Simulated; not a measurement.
# How long does CCSD(T) take for CH5AlB?

CH5AlB has 8 atoms, and is taken here with a charge of −1 and with spin multiplicity 1. A run at the CCSD(T)/def2-TZVPPD level (207 basis functions) finished in 41 s, on 2 threads of an Arm Neoverse V1. Every run below took under a minute.

Neighbour distances include: Al–C 2.36 Å, Al–B 2.03 Å, B–C 1.47 Å, Al–H 1.63 to 1.64 Å. Single points, run with an electronic-structure code. Settings: def2-TZVPPD (207 functions). Hardware for each run: 2 threads of an Arm Neoverse V1.

| Method | Energy (hartree) | Correlation energy (hartree) | HOMO–LUMO gap (eV) | Wall time | Notes |
| --- | --- | --- | --- | --- | --- |
| PBE-D4 | −308.16554 | – | – | 2.3 s |  |
| r²SCAN-D4 | −308.33044 | – | – | 4.4 s |  |
| B3LYP-D4 | −308.44768 | – | – | 3.3 s |  |
| PBE0-D4 | −308.20052 | – | 4.39 | 2.7 s |  |
| ωB97M-V | −308.33746 | – | – | 10 s |  |
| CCSD(T) | −307.80230 | −0.44635 | – | 41 s | 7 frozen orbitals |

On like hardware and at like settings, r²SCAN-D4 took about 1.9 times as long as PBE-D4, ωB97M-V about 4.3 times and CCSD(T) about 18 times.

The CCSD(T) run was launched with `dft run in.yaml --threads 2 --pin off --events-out ev --progress --plain --max-ram 4352MiB`.

Each time is the wall time of a single run on a host shared with other jobs, which makes it rough. The program was a development build of December 2026, and later builds may differ in speed. Unless noted, its times include a search for a lower state from other starts. Results belong to these settings; their convergence is not shown here.
